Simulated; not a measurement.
# What PBE and PBE0 cost for C5H5N3O3Si

C5H5N3O3Si has 17 atoms, and is taken here with a charge of −1 and with spin multiplicity 2. A run at the PBE0-D4/def2-TZVP level (408 basis functions) finished in 2.6 min, on 4 threads of an Arm Neoverse V2. Every run below took under five minutes.

Neighbour distances include: Si–N 1.71 Å, Si–C 1.85 Å, C–O 1.17 Å, C–N 1.20 Å. Single points, run with an electronic-structure code. Settings: def2-TZVP (408 functions); unrestricted; no search from other starts. Hardware for each run: 4 threads of an Arm Neoverse V2.

| Method | Energy (hartree) | Wall time | Notes |
| --- | --- | --- | --- |
| PBE-D4 | −872.56487 | 34 s | started from an earlier run |
| HF | −869.45900 | 2.5 min | started from an earlier run |
| PBE0-D4 | −872.57066 | 2.6 min |  |

No ratio to PBE-D4 is drawn for PBE0-D4, since the runs differ in settings. The highest filled level lies above zero in at least one run, where the extra charge is then held only by the finite basis.

The PBE0-D4 run was launched with `dft run in.yaml --threads 4 --pin off --events-out ev --progress --plain --max-ram 6963MiB`.

Each time is the wall time of a single run on a host shared with other jobs, which makes it rough. The times of the program are those of a development build of December 2026. Results belong to these settings; their convergence is not shown here.
